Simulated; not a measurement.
# KSiPHS at 2 levels of theory: results, times and hardware

KSiPHS (SMILES [S][SiH]=[P][K]) has 5 atoms, and is taken here as neutral and with spin multiplicity 2. A run at the r²SCAN-D4/def2-SVP level (83 basis functions) took 19 s, on 1 thread of an Intel Xeon at 2.5 GHz (Skylake/Cascade Lake). Every run below took under a minute.

Neighbour distances: K–P 2.98 Å, Si–S 2.01 Å, Si–P 2.14 Å, Si–H 1.47 Å. Single points, computed with an electronic-structure code. Settings: unrestricted. Hardware for each run: 1 thread of an Intel Xeon at 2.5 GHz (Skylake/Cascade Lake).

| Method | Basis | Energy (hartree) | Wall time | Notes |
| --- | --- | --- | --- | --- |
| r²SCAN-D4 | def2-SVP (83 functions) | −1629.07517 | 19 s | no search from other starts |
| HF | STO-3G (41 functions) | −1609.33014 | 14 s |  |

No ratio is drawn from the two times, since the runs differ in settings. ⟨S²⟩ of the unrestricted determinant reaches 1.95, against 0.75 for a pure spin state. A busy host probably lengthened the run of HF/STO-3G.

The r²SCAN-D4/def2-SVP run was launched with `dft run input.yaml --threads 1 --pin off --max-ram 2610MiB --events-out events.jsonl --progress --plain --runs-dir runs`.

Times are wall-clock times, each measured once on a shared host, where other jobs can slow it. The program was a development build of December 2026, and later builds may differ in speed. Unless noted, its times include a search for a lower state from other starts. The results hold for the settings shown, and need not be converged.
